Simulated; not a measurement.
# Sc2F3: results and run times by method

The system is a crystal of composition Sc2F3. A run at the r²SCAN level (5 atoms, 8×8×8 k mesh) needed 33 s, on 1 thread of an Arm Neoverse V2. Every run below took under five minutes.

Cell: 5 atoms, space group Cmmm, edges of 4.503, 4.503 and 4.066 Å, angles of 90°, 90° and 93.6°, 16.46 Å³ per atom. Single points with forces and stress, run with an electronic-structure code. Settings: an 8×8×8 k mesh; no spin polarisation. Each one ran with 1 thread of an Arm Neoverse V2.
- PBE (plane waves to 420 eV with PAW; also bands on a path, DOS, Bader charges, populations and fields on a grid): 69 s; no gap, pressure 0.0 GPa
- r²SCAN (plane waves to 500 eV with PAW): 33 s; no gap, pressure −2.3 GPa

No cost ratio is given, since the runs differ in settings.

The r²SCAN run was launched with `dft run input.yaml --threads 1 --pin off --max-ram 2560MiB --backend cpu --events-out ev --progress --plain --runs-dir out`.

Each time is the wall time of a single run on a shared host, where other jobs can slow it. The program was a development build of December 2026, and later builds may differ in speed. The results hold for the settings shown, and need not be converged.
